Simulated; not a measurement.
# C4H10AlB at 2 levels of theory: results, times and hardware

C4H10AlB has 16 atoms, and is taken here as neutral and with spin multiplicity 1. A run at the CCSD(T)/def2-SVP level (138 basis functions) took 12 s, on 2 threads of an Intel Xeon 6975P-C (Granite Rapids). Every run below took under a minute.

Neighbour distances include: Al–C 1.97 to 2.28 Å, Al–B 2.04 Å, C–C 1.38 to 1.46 Å, B–C 1.67 Å. Single points, computed with an electronic-structure code. Hardware for each run: 2 threads of an Intel Xeon 6975P-C (Granite Rapids).
- MP2 (def2-TZVPP, 337 functions; 10 frozen orbitals): 9.3 s; energy −424.78347 hartree, correlation energy −0.88858 hartree
- CCSD(T) (def2-SVP, 138 functions; 10 frozen orbitals): 12 s; energy −424.44327 hartree, correlation energy −0.83062 hartree

No ratio is drawn from the two times, since the runs differ in settings.

The CCSD(T)/def2-SVP run was launched with `dft run input.yaml --threads 2 --pin off --max-ram 5220MiB --events-out events.jsonl --progress --plain --runs-dir runs`.

Each time is the wall time of a single run on a host shared with other jobs, which makes it rough. The program was a development build of December 2026, and later builds may differ in speed. Unless noted, its times include a search for a lower state from other starts. The results hold for the settings shown, and need not be converged.
